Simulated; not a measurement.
# The cost of calculations on CH6AlFSn

CH6AlFSn (SMILES [CH3][SnH2][AlH][F]) has 10 atoms, and is taken here as neutral and with spin multiplicity 1. A run at the CCSD(T)/def2-TZVPP level (238 basis functions) took 75 s, on 4 threads of an Intel Xeon Platinum 8488C (Sapphire Rapids). Every run below took under five minutes.

Neighbour distances include: Al–Sn 2.66 Å, Sn–C 2.15 Å, Al–F 1.65 Å, Sn–H 1.71 Å. Single points, computed with an electronic-structure code. Settings: core potential. Each run used 4 threads of an Intel Xeon Platinum 8488C (Sapphire Rapids).

| Method | Basis | Energy (hartree) | Correlation energy (hartree) | HOMO–LUMO gap (eV) | Dipole (D) | Wall time | Notes |
| --- | --- | --- | --- | --- | --- | --- | --- |
| LDA | def2-TZVPP (238 functions) | −595.97674 | – | 3.73 | – | 0.80 s |  |
| revPBE-D4 | def2-TZVPP (238 functions) | −598.37847 | – | 3.87 | – | 1.2 s |  |
| B97M-V | def2-TZVPP (238 functions) | −598.33102 | – | 4.18 | – | 4.5 s |  |
| r²SCAN-D4 | def2-TZVPP (238 functions) | −598.40523 | – | 4.29 | 1.95 | 2.5 s | also forces |
| BHLYP-D4 | def2-TZVPP (238 functions) | −598.29704 | – | 7.30 | – | 1.8 s |  |
| HSE06-D4 | def2-TZVPP (238 functions) | −598.15076 | – | 4.84 | – | 2.1 s |  |
| PBE0-D4 | def2-TZVPP (238 functions) | −598.16607 | – | 5.60 | – | 1.9 s |  |
| B2PLYP | def2-TZVPP (238 functions) | −597.99857 | – | – | – | 3.5 s | 11 frozen orbitals |
| MP2 | def2-QZVPP (446 functions) | −597.31789 | −1.09961 | – | – | 12 s | 11 frozen orbitals |
| RPA@PBE | def2-TZVPP (238 functions) | −597.47959 | −1.33520 | – | – | 3.5 s | 11 frozen orbitals |
| CCSD(T) | def2-TZVPP (238 functions) | −597.10301 | −0.90068 | – | – | 75 s | 11 frozen orbitals |

On like hardware and at like settings, B2PLYP/def2-TZVPP took about 2.8 times as long as revPBE-D4/def2-TZVPP, RPA@PBE/def2-TZVPP about 2.8 times and CCSD(T)/def2-TZVPP about 60 times. No ratio to revPBE-D4/def2-TZVPP is drawn for r²SCAN-D4/def2-TZVPP or MP2/def2-QZVPP, since the runs differ in settings.

The CCSD(T)/def2-TZVPP run was launched with `dft run in.yaml --threads 4 --pin off --events-out ev --progress --plain --max-ram 10444MiB`.

Each time is the wall time of a single run on a host shared with other jobs, which makes it rough. The times of the program are those of a development build of December 2026. Unless noted, its times include a search for a lower state from other starts. Results belong to these settings; their convergence is not shown here.
